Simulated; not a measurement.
Cu31SnO16 at 2 levels of theory: results, times and hardware

The system is a supercell of composition Cu31SnO16 with a charge of +2 per cell. A run at the HSE06 level (48 atoms, 1×1×1 shifted k mesh) needed 34 s, on one NVIDIA GB200 GPU and 8 threads of an Arm Neoverse V2. Every run below took under a minute.

Cell: 48 atoms, edges of 8.445 Å, angles of 90°, 12.55 Å³ per atom. Single point with forces, populations and analysis of states, run with an electronic-structure code. Settings: plane waves to 420 eV with PAW; a 1×1×1 shifted k mesh; spin-polarised; symmetry off. HSE06 took 34 s on one NVIDIA GB200 GPU and 8 threads of an Arm Neoverse V2. Result: gap 0.57 eV, largest force 0.316 eV/Å, net moment 1.00 μB.

At one k point in this cell, the results of HSE06 may be off.

Starting cell: 48 atoms, edges of 8.445 Å, angles of 90°, 12.55 Å³ per atom. Its atoms' positions may differ from those above. Relaxation of the atoms, run with an electronic-structure code. Further output: populations. Settings: plane waves to 420 eV with PAW; a 1×1×1 shifted k mesh; spin-polarised; symmetry off. PBEsol took 4.9 s on one NVIDIA GB200 GPU and 8 threads of an Arm Neoverse V2. Result: gap 0.08 eV, net moment 0.97 μB.

The HSE06 run was launched with:
    dft run in.yaml --threads 8 --pin off --max-ram 118750MiB --runs-dir r --events-out ev --progress --plain --backend cuda --devices 0, --max-vram 170GiB

Times are wall-clock times, each measured once on a host shared with other jobs, which makes it rough. Other jobs may have used the GPU too. The program was a development build of December 2026, and later builds may differ in speed. With spin, its times can include a search for a lower state. Gaps lie between the cell's highest filled and lowest empty level on the k mesh. The 1×1×1 mesh is coarse, and a denser one would cost more. The results hold for the settings shown, and need not be converged.
